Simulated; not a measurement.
# The cost of calculations on CH4Na2Si

CH4Na2Si (SMILES [Na][CH2][SiH2][Na]) has 8 atoms, and is taken here as neutral and with spin multiplicity 1. A run at the r²SCAN-D4/def2-SVP level (82 basis functions) finished in 9.1 s, on 2 threads of an Intel Xeon at 2.5 GHz (Skylake/Cascade Lake).

Neighbour distances include: Na–Si 2.76 Å, Si–C 1.85 Å, Na–C 2.41 Å, Si–H 1.51 Å. Single points, run with an electronic-structure code. Hardware for each run: 2 threads of an Intel Xeon at 2.5 GHz (Skylake/Cascade Lake).
- r²SCAN-D4 (def2-SVP, 82 functions; no search from other starts): 9.1 s; energy −654.18686 hartree
- HF (STO-3G, 36 functions): 1.4 s; energy −644.87709 hartree

No ratio is drawn from the two times, since the runs differ in settings. A busy host probably lengthened the run of r²SCAN-D4/def2-SVP.

The r²SCAN-D4/def2-SVP run was launched with `dft run input.yaml --threads 2 --pin off --max-ram 4350MiB --events-out events.jsonl --progress --plain --runs-dir runs`.

Each time is the wall time of a single run on a shared host, where other jobs can slow it. The times of the program are those of a development build of December 2026. Unless noted, its times include a search for a lower state from other starts. The results hold for the settings shown, and need not be converged.
